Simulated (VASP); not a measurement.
# The cost of calculations on SiO2

The system is a periodic cell of composition SiO2. A run at the r²SCAN level (30 atoms, 3×3×3 k mesh) took 4.2 min in VASP, on one NVIDIA H100 GPU and 1 MPI rank on an AMD EPYC 7R13 (Zen 3). Every run below took under five minutes.

Cell: 30 atoms, space group Cccm, edges of 7.900, 7.900 and 10.066 Å, angles of 90°, 90° and 98.8°, 20.70 Å³ per atom. Single points with forces, stress and field gradients, computed with VASP 6.6.1. Settings: plane waves to 520 eV with PAW (O, Si); a 3×3×3 k mesh; no spin polarisation. Each run used one NVIDIA H100 GPU and 1 MPI rank on an AMD EPYC 7R13 (Zen 3).

| Method | Gap (eV) | Pressure (GPa) | Largest force (eV/Å) | Wall time |
| --- | --- | --- | --- | --- |
| PBE | 5.80 | 3.2 | 0.470 | 2.4 min |
| RPBE | 5.75 | 4.7 | 0.669 | 2.4 min |
| r²SCAN | 6.60 | 0.2 | 0.030 | 4.2 min |

No ratio to PBE is drawn for r²SCAN, because of a GPU on a shared host. From PBE to r²SCAN the gap goes from 5.80 to 6.60 eV. The time of r²SCAN includes a first step with PBE, which took 92 s.

Each step of the r²SCAN run was launched with `mpirun -np 1 vasp_std > vasp.out`.

Each time is the wall time of a single run on a shared host, where other jobs can slow it. Other jobs may have used the GPU too. Gaps are read on the k mesh, which can miss the band edges. The results hold for the settings shown, and need not be converged.
